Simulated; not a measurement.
# LaI3: results and run times by method

The system is a crystal of composition LaI3. A relaxation of cell and atoms at the r²SCAN+rVV10 level (4 atoms, 4×4×4 k mesh) needed 40 s, on 2 threads of an Intel Xeon Platinum 8488C (Sapphire Rapids). Every run below took under five minutes.

Starting cell: 4 atoms, space group Pm-3m, edges of 6.227 Å, angles of 90°, 60.36 Å³ per atom. Relaxation of cell and atoms, computed with an electronic-structure code. Settings: plane waves to 500 eV with PAW; a 4×4×4 k mesh; no spin polarisation. r²SCAN+rVV10 took 40 s on 2 threads of an Intel Xeon Platinum 8488C (Sapphire Rapids). Result: relaxed volume 61.91 Å³/atom, gap 2.90 eV.

Starting cell: 8 atoms, space group P1, edges of 12.527, 6.133 and 6.245 Å, angles of 89.8°, 90.8° and 89.8°, 59.96 Å³ per atom. Relaxation of cell and atoms, computed with an electronic-structure code. Settings: plane waves to 420 eV with PAW; a 2×4×4 k mesh; no spin polarisation. PBEsol took 2.7 min on 2 threads of an Intel Xeon Platinum 8488C (Sapphire Rapids). Result: relaxed volume 60.38 Å³/atom, gap 2.47 eV.

The r²SCAN+rVV10 run was launched with `dft run input.yaml --threads 2 --pin off --max-ram 2211MiB --backend cpu --events-out ev --progress --plain --runs-dir out`.

Each time is the wall time of a single run on a host shared with other jobs, which makes it rough. The program was a development build of December 2026, and later builds may differ in speed. Gaps are read on the k mesh, which can miss the band edges. The results hold for the settings shown, and need not be converged.
